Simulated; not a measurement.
How long does r²SCAN take for KCrF3?

The system is a crystal of composition KCrF3. A run at the r²SCAN level (10 atoms, 6×6×6 k mesh) took 20 s, on 4 threads of an Arm Neoverse N1. Every run below took under a minute.

Cell: 10 atoms, space group I4/mcm, edges of 5.865 Å, angles of 117.9°, 117.9° and 93.7°, 14.69 Å³ per atom. Single points with forces and stress, computed with an electronic-structure code. Settings: no spin polarisation.

Method    Basis                         k mesh  Gap (eV)  Pressure (GPa)  Largest force (eV/Å)  Wall time  Hardware                                                 Notes
PBE       PAW, 420 eV                   8×8×8   none      −3.7            0.914                 35 s       2 threads, Intel Xeon at 2.5 GHz (Skylake/Cascade Lake)
PBEsol+U  PAW, 420 eV                   5×5×5   3.11      −3.4            0.378                 2.6 s      8 threads, Arm Neoverse V2                               U = 6 eV on Cr; also populations
r²SCAN    PAW (an earlier set), 500 eV  6×6×6   none      −6.8            0.809                 20 s       4 threads, Arm Neoverse N1

No ratio to PBE is drawn for r²SCAN, since the runs differ in hardware and settings.

The r²SCAN run was launched with:
    dft run input.yaml --threads 4 --pin off --max-ram 10240MiB --backend cpu --events-out ev --progress --plain --runs-dir out

Times are wall-clock times, each measured once on a host shared with other jobs, which makes it rough. The times of the program are those of a development build of December 2026. Gaps are read on the k mesh, which can miss the band edges. The results hold for the settings shown, and need not be converged.
